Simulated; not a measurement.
CH7AlSSi at 8 levels of theory: results, times and hardware

CH7AlSSi (SMILES [CH3][AlH][SiH2]S) has 11 atoms, and is taken here as neutral and with spin multiplicity 1. A run at the CCSD(T)/def2-TZVPP level (255 basis functions) took 89 s, on 4 threads of an Arm Neoverse V1. Every run below took under five minutes.

Neighbour distances include: Si–S 2.15 Å, Al–Si 2.46 Å, Al–C 1.95 Å, S–H 1.34 Å. Single points, run with an electronic-structure code. Each run used 4 threads of an Arm Neoverse V1.

Method     Basis                       Energy (hartree)  Correlation energy (hartree)  HOMO–LUMO gap (eV)  Dipole (D)  Wall time  Notes
PBE-D4     def2-TZVPP (255 functions)  −971.97798        –                             3.45                1.65        2.5 s      also forces
r²SCAN-D4  def2-TZVPP (255 functions)  −972.38826        –                             3.98                1.70        4.9 s      also forces
PBE0-D4    def2-TZVPP (255 functions)  −972.07414        –                             5.43                –           3.2 s
ωB97M-V    def2-TZVPP (255 functions)  −972.39524        –                             9.24                1.68        12 s       also forces
ωB97X-V    def2-TZVPP (255 functions)  −972.33837        –                             9.70                –           8.0 s
B2PLYP     def2-TZVPP (255 functions)  −972.08466        –                             –                   –           5.5 s      16 frozen orbitals
MP2        def2-QZVPP (477 functions)  −971.02682        −0.60359                      –                   –           19 s       16 frozen orbitals
CCSD(T)    def2-TZVPP (255 functions)  −971.04466        −0.65063                      –                   –           89 s       16 frozen orbitals

At the same numerical settings on the same kind of machine, r²SCAN-D4/def2-TZVPP took about 2.0 times as long as PBE-D4/def2-TZVPP, and ωB97M-V/def2-TZVPP about 4.6 times. No ratio to PBE-D4/def2-TZVPP is drawn for the other higher levels, since the runs differ in settings.

The CCSD(T)/def2-TZVPP run was launched with:
    dft run in.yaml --threads 4 --pin off --events-out ev --progress --plain --max-ram 10444MiB

Times are wall-clock times, each measured once on a shared host, where other jobs can slow it. The program was a development build of December 2026, and later builds may differ in speed. Unless noted, its times include a search for a lower state from other starts. The results hold for the settings shown, and need not be converged.
